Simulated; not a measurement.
# BeZn15Sn16P32: results and run times by method

The system is a supercell of composition BeZn15Sn16P32 with a charge of +1 per cell. A run at the HSE06 level (64 atoms, 1×1×1 shifted k mesh) needed 54 s, on one NVIDIA GB200 GPU and 8 threads of an Arm Neoverse V2. Every run below took under a minute.

Cell: 64 atoms, edges of 11.244, 11.244 and 11.281 Å, angles of 90°, 22.28 Å³ per atom. Single point with forces, populations and analysis of states, computed with an electronic-structure code. Settings: plane waves to 420 eV with PAW; a 1×1×1 shifted k mesh; spin-polarised; symmetry off. HSE06 took 54 s on one NVIDIA GB200 GPU and 8 threads of an Arm Neoverse V2. Result: largest force 0.377 eV/Å.

At one k point in this cell, the results of HSE06 may be off.

Starting cell: 64 atoms, edges of 11.244, 11.244 and 11.281 Å, angles of 90°, 22.28 Å³ per atom. Its atoms' positions may differ from those above. Relaxation of the atoms, computed with an electronic-structure code. Further output: populations. Settings: plane waves to 420 eV with PAW; a 1×1×1 shifted k mesh; spin-polarised; symmetry off. PBEsol took 7.0 s on one NVIDIA GB200 GPU and 8 threads of an Arm Neoverse V2. Result: gap 0.03 eV, net moment 0.65 μB.

The HSE06 run was launched with `dft run in.yaml --threads 8 --pin off --max-ram 118750MiB --runs-dir r --events-out ev --progress --plain --backend cuda --devices 0, --max-vram 170GiB`.

Each time is the wall time of a single run on a host shared with other jobs, which makes it rough. Other jobs may have used the GPU too. The program was a development build of December 2026, and later builds may differ in speed. With spin, its times can include a search for a lower state. Gaps lie between the cell's highest filled and lowest empty level on the k mesh. The results hold for the settings shown, and need not be converged.
